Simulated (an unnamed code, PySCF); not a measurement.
# How long does CCSD(T) take for C5H11Cl?

C5H11Cl (SMILES CCC(Cl)CC) has 17 atoms, and is taken here as neutral and with spin multiplicity 1. A run at the CCSD(T)/def2-SVP level (143 basis functions) took 30 s in the unnamed code, on 2 threads of an Intel Xeon Platinum 8375C (Ice Lake).

Neighbour distances: C–Cl 1.84 Å, C–C 1.53 Å, C–H 1.11 Å. Single points, run with the unnamed code. Hardware for each run: 2 threads of an Intel Xeon Platinum 8375C (Ice Lake).

| Method | Basis | Energy (hartree) | Correlation energy (hartree) | Wall time | Notes |
| --- | --- | --- | --- | --- | --- |
| MP2 | def2-TZVPP (351 functions) | −656.41008 | −1.07564 | 14 s | 10 frozen orbitals |
| CCSD(T) | def2-SVP (143 functions) | −655.93597 | −0.96924 | 30 s | 10 frozen orbitals |

No ratio is drawn from the two times, since the runs differ in settings.

Another geometry was used too. Neighbour distances: C–Cl 1.81 Å, C–C 1.52 to 1.53 Å, C–H 1.10 Å. NMR calculation, computed with PySCF 2.14.0 (with in-house routines). Settings: pcSseg-1 (164 functions); density fitting; continuum solvent, chloroform; WP04. Result: mean C shielding 135.3 ppm, mean H shielding 30.02 ppm, HOMO–LUMO gap 8.06 eV.

Another geometry was used too. Neighbour distances: C–Cl 1.80 Å, C–C 1.52 to 1.53 Å, C–H 1.09 Å. Single point, run with the unnamed code. Settings: def2-SVP (143 functions); no search from other starts. r²SCAN-D4 took 2.2 s on 2 threads of an Intel Xeon Platinum 8375C (Ice Lake). Result: energy −656.92250 hartree, HOMO–LUMO gap 7.51 eV.

The CCSD(T)/def2-SVP run was launched with `dft run input.yaml --threads 2 --pin off --max-ram 5220MiB --events-out events.jsonl --progress --plain --runs-dir runs`.

Each time is the wall time of a single run on a shared host, where other jobs can slow it. The times of the unnamed code are those of a development build of December 2026. Unless noted, its times include a search for a lower state from other starts. Results belong to these settings; their convergence is not shown here.
